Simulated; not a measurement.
C2H3Si at 6 levels of theory: results, times and hardware

C2H3Si has 6 atoms, and is taken here as neutral and with spin multiplicity 2. A run at the CCSD(T)/def2-TZVPP level (146 basis functions) finished in 43 s, on 2 threads of an Intel Xeon Platinum 8259CL (Cascade Lake).

Neighbour distances: Si–C 1.77 Å, C–C 1.30 Å, Si–H 1.51 Å, C–H 1.09 Å. Single points, computed with an electronic-structure code. Settings: def2-TZVPP (146 functions); unrestricted. Each one ran with 2 threads of an Intel Xeon Platinum 8259CL (Cascade Lake).

Method     Energy (hartree)  Correlation energy (hartree)  Wall time  Notes
PBE-D4     −367.16020        –                             3.0 s
r²SCAN-D4  −367.33392        –                             4.6 s
B3LYP-D4   −367.44103        –                             3.9 s
PBE0-D4    −367.18789        –                             3.9 s
ωB97M-V    −367.34645        –                             10 s
CCSD(T)    −366.77835        −0.44793                      43 s       7 frozen orbitals

No ratio to PBE-D4 is drawn for the higher levels, because of different settings or searches for a lower state. ⟨S²⟩ of the unrestricted determinant reaches 1.12, against 0.75 for a pure spin state. The T1 diagnostic reaches 0.052, so coupled cluster is less dependable here than usual.

The CCSD(T) run was launched with:
    dft run in.yaml --threads 2 --pin off --events-out ev --progress --plain --max-ram 4352MiB

Each time is the wall time of a single run on a host shared with other jobs, which makes it rough. The times of the program are those of a development build of December 2026. Unless noted, its times include a search for a lower state from other starts. Results belong to these settings; their convergence is not shown here.
